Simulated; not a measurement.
# The cost of calculations on Si2NH5F2

Si2NH5F2 (SMILES F[SiH](F)N[SiH3]) has 10 atoms, and is taken here as neutral and with spin multiplicity 1. A run at the CCSD(T)/def2-TZVPP level (247 basis functions) needed 2.3 min, on 4 threads of an Arm Neoverse V2.

Neighbour distances: Si–F 1.59 Å, Si–N 1.69 to 1.74 Å, Si–H 1.47 to 1.49 Å, N–H 1.01 Å. Single points, computed with an electronic-structure code. Hardware for each run: 4 threads of an Arm Neoverse V2.

| Method | Basis | Energy (hartree) | Correlation energy (hartree) | HOMO–LUMO gap (eV) | Dipole (D) | Wall time | Notes |
| --- | --- | --- | --- | --- | --- | --- | --- |
| PBE-D4 | def2-TZVPP (247 functions) | −836.19600 | – | 6.11 | 1.75 | 2.1 s | also forces |
| r²SCAN-D4 | def2-TZVPP (247 functions) | −836.59684 | – | 6.90 | 1.78 | 4.4 s | also forces |
| B3LYP-D4 | def2-TZVPP (247 functions) | −836.81910 | – | 7.87 | 1.85 | 4.1 s | also forces |
| PBE0-D4 | def2-TZVPP (247 functions) | −836.26158 | – | 8.35 | – | 2.8 s |  |
| ωB97X-V | def2-TZVPP (247 functions) | −836.58413 | – | 12.75 | – | 6.5 s |  |
| B2PLYP | def2-TZVPP (247 functions) | −836.37543 | – | – | – | 4.4 s | 13 frozen orbitals |
| MP2 | def2-QZVPP (461 functions) | −835.51826 | −1.03419 | – | – | 18 s | 13 frozen orbitals |
| CCSD(T) | def2-TZVPP (247 functions) | −835.46844 | −1.01614 | – | – | 2.3 min | 13 frozen orbitals |

With matching settings and hardware, r²SCAN-D4/def2-TZVPP took about 2.1 times as long as PBE-D4/def2-TZVPP, and B3LYP-D4/def2-TZVPP about 1.9 times. No ratio to PBE-D4/def2-TZVPP is drawn for the other higher levels, since the runs differ in settings.

The CCSD(T)/def2-TZVPP run was launched with `dft run in.yaml --threads 4 --pin off --events-out ev --progress --plain --max-ram 10444MiB`.

Times are wall-clock times, each measured once on a host shared with other jobs, which makes it rough. The times of the program are those of a development build of December 2026. Unless noted, its times include a search for a lower state from other starts. The results hold for the settings shown, and need not be converged.
